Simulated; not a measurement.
# The cost of calculations on CH9AlOSi2

CH9AlOSi2 (SMILES [CH3][AlH][O][SiH2][SiH3]) has 14 atoms, and is taken here as neutral and with spin multiplicity 1. A run at the CCSD(T)/def2-TZVPP level (314 basis functions) needed 18 min, on 4 threads of an Arm Neoverse V1.

Neighbour distances include: Si–Si 2.35 Å, Si–O 1.63 Å, Al–O 1.69 Å, Al–C 1.94 Å. Single points, run with an electronic-structure code. Hardware for each run: 4 threads of an Arm Neoverse V1.

| Method | Basis | Energy (hartree) | Correlation energy (hartree) | HOMO–LUMO gap (eV) | Dipole (D) | Wall time | Notes |
| --- | --- | --- | --- | --- | --- | --- | --- |
| PBE-D4 | def2-TZVPP (314 functions) | −939.74439 | – | 4.84 | 1.03 | 4.3 s | also forces |
| r²SCAN-D4 | def2-TZVPP (314 functions) | −940.18598 | – | 5.49 | 1.03 | 8.5 s | also forces |
| PBE0-D4 | def2-TZVPP (314 functions) | −939.83940 | – | 6.83 | – | 6.0 s |  |
| ωB97M-V | def2-TZVPP (314 functions) | −940.20466 | – | 10.47 | 1.01 | 23 s | also forces |
| ωB97X-V | def2-TZVPP (314 functions) | −940.16187 | – | 11.00 | – | 15 s |  |
| B2PLYP | def2-TZVPP (314 functions) | −939.87836 | – | – | – | 10 s | 17 frozen orbitals |
| MP2 | def2-QZVPP (594 functions) | −938.76978 | −0.79946 | – | – | 41 s | 17 frozen orbitals |
| CCSD(T) | def2-TZVPP (314 functions) | −938.77785 | −0.83909 | – | – | 18 min | 17 frozen orbitals |

On like hardware and at like settings, r²SCAN-D4/def2-TZVPP took about 2.0 times as long as PBE-D4/def2-TZVPP, and ωB97M-V/def2-TZVPP about 5.3 times. No ratio to PBE-D4/def2-TZVPP is drawn for the other higher levels, since the runs differ in settings.

The CCSD(T)/def2-TZVPP run was launched with `dft run in.yaml --threads 4 --pin off --events-out ev --progress --plain --max-ram 10444MiB`.

Times are wall-clock times, each measured once on a host shared with other jobs, which makes it rough. The program was a development build of December 2026, and later builds may differ in speed. Unless noted, its times include a search for a lower state from other starts. Results belong to these settings; their convergence is not shown here.
